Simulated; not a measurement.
# Timings for C4H6BBrSi: HF and r²SCAN

C4H6BBrSi (SMILES BC1=CC=C(Br)[SiH2]1) has 13 atoms, and is taken here as neutral and with spin multiplicity 1. A run at the r²SCAN-D4/def2-SVP level (150 basis functions) needed 5.1 s, on 2 threads of an Arm Neoverse V2. Every run below took under ten seconds.

Neighbour distances include: C–Br 1.89 Å, Si–C 1.89 to 1.91 Å, C–C 1.34 to 1.44 Å, B–C 1.53 Å. Single points, run with an electronic-structure code. Each one ran with 2 threads of an Arm Neoverse V2.
- r²SCAN-D4 (def2-SVP, 150 functions; no search from other starts): 5.1 s; energy −3043.79690 hartree, HOMO–LUMO gap 2.83 eV
- HF (STO-3G, 58 functions): 0.42 s; energy −3007.71421 hartree

No ratio is drawn from the two times, since the runs differ in settings.

The r²SCAN-D4/def2-SVP run was launched with `dft run input.yaml --threads 2 --pin off --max-ram 5220MiB --events-out events.jsonl --progress --plain --runs-dir runs`.

Times are wall-clock times, each measured once on a shared host, where other jobs can slow it. The program was a development build of December 2026, and later builds may differ in speed. Unless noted, its times include a search for a lower state from other starts. Results belong to these settings; their convergence is not shown here.
